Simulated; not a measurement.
# W18CuSe36 at 3 levels of theory: results, times and hardware

The system is a supercell of composition W18CuSe36 with a charge of +1 per cell. A run at the HSE06 level (55 atoms, 1×1×1 shifted k mesh) took 82 s, on one NVIDIA H100 GPU and 2 threads of an AMD EPYC 7R13 (Zen 3), building on an earlier run. Every run below took under five minutes.

Cell: 55 atoms, edges of 9.750, 9.750 and 12.826 Å, angles of 90°, 90° and 120°, 19.20 Å³ per atom. Single points with forces, computed with an electronic-structure code. Settings: a 1×1×1 shifted k mesh; no spin polarisation. Each run used one NVIDIA H100 GPU and 2 threads of an AMD EPYC 7R13 (Zen 3).

| Method | Basis | Gap (eV) | Largest force (eV/Å) | Wall time | Notes |
| --- | --- | --- | --- | --- | --- |
| PBE | PAW (an earlier set), 550 eV | 1.38 | 0.015 | 19 s |  |
| r²SCAN | PAW (an earlier set), 500 eV | 1.55 | 0.401 | 13 s |  |
| HSE06 | PAW (an earlier set), 420 eV | – | 0.599 | 82 s | started from an earlier run; also populations and analysis of states |

No ratio to PBE is drawn for r²SCAN or HSE06, since the runs differ in settings. At one k point in this cell, the results of HSE06 may be off.

Each time is the wall time of a single run on a host shared with other jobs, which makes it rough. Other jobs may have used the GPU too. The times of the program are those of a development build of December 2026. Gaps lie between the cell's highest filled and lowest empty level on the k mesh. The 1×1×1 mesh is coarse, and a denser one would cost more. Results belong to these settings; their convergence is not shown here.
